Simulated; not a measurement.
# NaMgSiH2F at 6 levels of theory: results, times and hardware

NaMgSiH2F has 6 atoms, and is taken here as neutral and with spin multiplicity 1. A run at the CCSD(T)/def2-TZVPP level (165 basis functions) took 72 s, on 2 threads of an Arm Neoverse V2. Every run below took under five minutes.

Neighbour distances include: Mg–Si 2.66 Å, Na–Mg 2.91 Å, Mg–F 1.88 Å, Na–F 2.09 Å. Single points, run with an electronic-structure code. Settings: def2-TZVPP (165 functions). Each one ran with 2 threads of an Arm Neoverse V2.

| Method | Energy (hartree) | Correlation energy (hartree) | HOMO–LUMO gap (eV) | Wall time | Notes |
| --- | --- | --- | --- | --- | --- |
| PBE-D4 | −752.49794 | – | – | 2.0 s |  |
| r²SCAN-D4 | −752.85510 | – | – | 4.8 s |  |
| B3LYP-D4 | −753.05255 | – | – | 3.0 s |  |
| PBE0-D4 | −752.55750 | – | 2.32 | 2.8 s |  |
| ωB97M-V | −752.90928 | – | – | 12 s |  |
| CCSD(T) | −751.87867 | −0.80139 | – | 72 s | 8 frozen orbitals |

At the same numerical settings on the same kind of machine, r²SCAN-D4 took about 2.3 times as long as PBE-D4, ωB97M-V about 5.9 times and CCSD(T) about 35 times.

The CCSD(T) run was launched with `dft run in.yaml --threads 2 --pin off --events-out ev --progress --plain --max-ram 4352MiB`.

Each time is the wall time of a single run on a host shared with other jobs, which makes it rough. The program was a development build of December 2026, and later builds may differ in speed. Unless noted, its times include a search for a lower state from other starts. The results hold for the settings shown, and need not be converged.
